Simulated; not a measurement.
# Timings for CuSi64: PBEsol and HSE06

The system is a supercell of composition CuSi64 with a charge of +2 per cell. A run at the HSE06 level (65 atoms, 1×1×1 shifted k mesh) needed 27 s, on one NVIDIA GB200 GPU and 8 threads of an Arm Neoverse V2. Every run below took under a minute.

Cell: 65 atoms, edges of 10.866 Å, angles of 90°, 19.74 Å³ per atom. Single point with forces, populations and analysis of states, computed with an electronic-structure code. Settings: plane waves to 420 eV with PAW; a 1×1×1 shifted k mesh; spin-polarised; symmetry off. HSE06 took 27 s on one NVIDIA GB200 GPU and 8 threads of an Arm Neoverse V2. Result: largest force 0.206 eV/Å.

At one k point in this cell, the results of HSE06 may be off.

Starting cell: 65 atoms, edges of 10.866 Å, angles of 90°, 19.74 Å³ per atom. Its atoms' positions may differ from those above. Relaxation of the atoms, run with an electronic-structure code. Further output: populations. Settings: plane waves to 420 eV with PAW; a 1×1×1 shifted k mesh; spin-polarised; symmetry off. PBEsol took 3.8 s on one NVIDIA GB200 GPU and 8 threads of an Arm Neoverse V2. Result: no gap, net moment 0.51 μB.

The HSE06 run was launched with `dft run in.yaml --threads 8 --pin off --max-ram 118750MiB --runs-dir r --events-out ev --progress --plain --backend cuda --devices 0, --max-vram 170GiB`.

Each time is the wall time of a single run on a host shared with other jobs, which makes it rough. Other jobs may have used the GPU too. The times of the program are those of a development build of December 2026. With spin, its times can include a search for a lower state. The 1×1×1 mesh is coarse, and a denser one would cost more. The results hold for the settings shown, and need not be converged.
